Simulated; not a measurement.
# The cost of calculations on Ru3Ir2

The system is a crystal of composition Ru3Ir2. A run at the r²SCAN level (5 atoms, 20×20×20 k mesh) finished in 5.1 min, on 1 thread of an Intel Xeon 6975P-C (Granite Rapids). Every run below took under ten minutes.

Cell: 5 atoms, space group I4/mmm, edges of 9.778 Å, angles of 164.1°, 164.1° and 22.6°, 14.07 Å³ per atom. Single points with forces and stress, computed with an electronic-structure code. Settings: no spin polarisation. Each run used 1 thread of an Intel Xeon 6975P-C (Granite Rapids).

| Method | Basis | k mesh | Gap (eV) | Pressure (GPa) | Largest force (eV/Å) | Wall time | Notes |
| --- | --- | --- | --- | --- | --- | --- | --- |
| PBE | PAW, 420 eV | 8×8×8 | none | −0.1 | 0.184 | 3.6 s |  |
| r²SCAN | PAW, 500 eV | 20×20×20 | none | −6.7 | 0.044 | 5.1 min | also bands on a path, DOS, Bader charges, populations and fields on a grid |

No cost ratio is given, since the runs differ in settings.

The r²SCAN run was launched with `dft run input.yaml --threads 1 --pin off --max-ram 3072MiB --backend cpu --events-out ev --progress --plain --runs-dir out`.

Times are wall-clock times, each measured once on a host shared with other jobs, which makes it rough. The program was a development build of December 2026, and later builds may differ in speed. The results hold for the settings shown, and need not be converged.
